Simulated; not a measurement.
# Timings for C5H8N2O: HF and r²SCAN

C5H8N2O (SMILES CC(O)n1ccnc1) has 16 atoms, and is taken here as neutral and with spin multiplicity 1. A run at the r²SCAN-D4/def2-SVP level (152 basis functions) needed 1.7 s, on 4 threads of an Arm Neoverse V2. Every run below took under ten seconds.

Neighbour distances include: C–O 1.40 Å, C–N 1.30 to 1.45 Å, C–C 1.36 to 1.53 Å, O–H 0.96 Å. Single points, computed with an electronic-structure code. Each run used 4 threads of an Arm Neoverse V2.

| Method | Basis | Energy (hartree) | Wall time | Notes |
| --- | --- | --- | --- | --- |
| r²SCAN-D4 | def2-SVP (152 functions) | −379.57139 | 1.7 s | no search from other starts |
| HF | STO-3G (48 functions) | −372.97821 | 0.18 s |  |

No cost ratio is given, since the runs differ in settings.

The r²SCAN-D4/def2-SVP run was launched with `dft run input.yaml --threads 4 --pin off --max-ram 7830MiB --events-out events.jsonl --progress --plain --runs-dir runs`.

Times are wall-clock times, each measured once on a host shared with other jobs, which makes it rough. The times of the program are those of a development build of December 2026. Unless noted, its times include a search for a lower state from other starts. The results hold for the settings shown, and need not be converged.
